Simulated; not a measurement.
# AlBH3Cl at 2 levels of theory: results, times and hardware

AlBH3Cl has 6 atoms, and is taken here with a charge of −1 and with spin multiplicity 2. A run at the r²SCAN0/aug-pcseg-2 level (215 basis functions) took 6.6 min, on 2 threads of an Arm Neoverse V1. Every run below took under ten minutes.

Neighbour distances: B–Cl 1.76 Å, Al–B 2.13 Å, Al–H 1.59 Å, B–H 1.20 Å. Single points, run with an electronic-structure code. Settings: unrestricted. Each one ran with 2 threads of an Arm Neoverse V1.
- B3LYP5 (6-31G*, 56 functions): 4.0 s; energy −729.13501 hartree
- r²SCAN0 (aug-pcseg-2, 215 functions; also forces): 6.6 min; energy −729.23498 hartree

No ratio is drawn from the two times, since the runs differ in settings.

The r²SCAN0/aug-pcseg-2 run was launched with `dft run in.yaml --threads 2 --pin off --events-out ev --progress --plain --max-ram 4352MiB`.

Times are wall-clock times, each measured once on a shared host, where other jobs can slow it. The program was a development build of December 2026, and later builds may differ in speed. Unless noted, its times include a search for a lower state from other starts. The results hold for the settings shown, and need not be converged.
